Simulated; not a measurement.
Cd11H28S11 at 2 levels of theory: results, times and hardware

Cd11H28S11 has 50 atoms, and is taken here as neutral and with spin multiplicity 3, which need not be its ground state. A run at the PBE0-D4/def2-SVP level (679 basis functions) took 76 s, on one NVIDIA H100 GPU and 4 threads of an AMD EPYC 7R13 (Zen 3).

Neighbour distances include: Cd–Cd 3.03 to 3.55 Å, Cd–S 2.47 to 3.05 Å, Cd–H 1.68 to 2.07 Å, S–H 1.36 to 1.37 Å. No bond of normal length joins its 5 pieces, which come within 0.78 Å. Single points, run with an electronic-structure code. Settings: def2-SVP (679 functions); unrestricted; no search from other starts; density fitting; core potential. Each run used one NVIDIA H100 GPU and 4 threads of an AMD EPYC 7R13 (Zen 3).

Method   Energy (hartree)  Wall time  Notes
PBE-D4   −6238.90966       24 s       started from an earlier run
PBE0-D4  −6239.19500       76 s

No ratio is drawn from the two times, since the runs differ in settings.

The PBE0-D4 run was launched with:
    dft run in.yaml --threads 4 --pin off --events-out ev --progress --plain --max-ram 66560MiB --backend cuda --devices 0, --max-vram 37GiB

Times are wall-clock times, each measured once on a shared host, where other jobs can slow it. Other jobs may have used the GPU too. The times of the program are those of a development build of December 2026. The results hold for the settings shown, and need not be converged.
